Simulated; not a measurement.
# Timings for InGa2P3: PBE, HSE06 and more

The system is a crystal of composition InGa2P3. A run at the HSE06 level (6 atoms, 4×4×4 k mesh) finished in 53 s, on 4 threads of an Arm Neoverse V2.

Cell: 6 atoms, space group I-4m2, edges of 8.905 Å, angles of 154.4°, 154.4° and 36.6°, 21.99 Å³ per atom. Single points with forces and stress, computed with an electronic-structure code. Settings: no spin polarisation.
- PBE (plane waves to 420 eV with PAW; 6×6×6 mesh; also fields on a grid): 5.7 s on 4 threads of an Arm Neoverse V2; gap 1.17 eV, pressure 2.1 GPa, largest force 0.015 eV/Å
- r²SCAN (plane waves to 500 eV with PAW; 8×8×8 mesh): 25 s on 2 threads of an Arm Neoverse V2; gap 1.62 eV, pressure 0.0 GPa, largest force 0.001 eV/Å
- HSE06 (plane waves to 420 eV with PAW; 4×4×4 mesh; also fields on a grid): 53 s on 4 threads of an Arm Neoverse V2; gap 2.04 eV, pressure 0.4 GPa, largest force 0.064 eV/Å

No ratio to PBE is drawn for r²SCAN or HSE06, since the runs differ in hardware or settings.

Starting cell: 6 atoms, space group I-4m2, edges of 8.985 Å, angles of 154.3°, 154.3° and 36.6°, 22.64 Å³ per atom. Relaxation of cell and atoms, computed with an electronic-structure code. Settings: plane waves to 500 eV with PAW; an 8×8×8 k mesh; no spin polarisation. r²SCAN took 1.9 min on 4 threads of an Intel Xeon at 2.5 GHz (Skylake/Cascade Lake). Result: relaxed volume 21.99 Å³/atom, gap 1.62 eV.

The HSE06 run was launched with `dft run input.yaml --threads 4 --pin off --max-ram 4608MiB --backend cpu --events-out ev --progress --plain --runs-dir out`.

Times are wall-clock times, each measured once on a host shared with other jobs, which makes it rough. The times of the program are those of a development build of December 2026. Gaps are read on the k mesh, which can miss the band edges. The results hold for the settings shown, and need not be converged.
